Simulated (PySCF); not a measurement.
How long does PBE0 take for C6H9NO?

C6H9NO (SMILES C=CCC=CC(N)=O) has 17 atoms, and is taken here as neutral and with spin multiplicity 1. An NMR calculation at the PBE0/pcSseg-1 level (181 basis functions) finished in 18 s in PySCF, on 1 thread of an AMD EPYC 9R45 (Zen 5). Every run below took under a minute.

Neighbour distances include: C–O 1.21 Å, C–N 1.36 Å, C–C 1.32 to 1.50 Å, N–H 1.00 to 1.01 Å. NMR calculations with field gradients, run with PySCF 2.14.0 (with in-house routines). Settings: density fitting. Hardware for each run: 1 thread of an AMD EPYC 9R45 (Zen 5).

Method   Basis                         Mean C shielding (ppm)  Mean H shielding (ppm)  HOMO–LUMO gap (eV)  Wall time  Notes
HCTH407  cc-pVDZ (157 functions)       80.1                    26.92                   3.81                24 s       also a triplet excitation
B3LYP    ANO-RCC-VDZP (157 functions)  65.3                    26.82                   5.95                27 s
PBE0     pcSseg-1 (181 functions)      60.6                    26.70                   6.40                18 s       also fields on a grid

No ratio to HCTH407/cc-pVDZ is drawn for B3LYP/ANO-RCC-VDZP or PBE0/pcSseg-1, since the runs differ in settings.

Times are wall-clock times, each measured once on a host shared with other jobs, which makes it rough. Results belong to these settings; their convergence is not shown here.
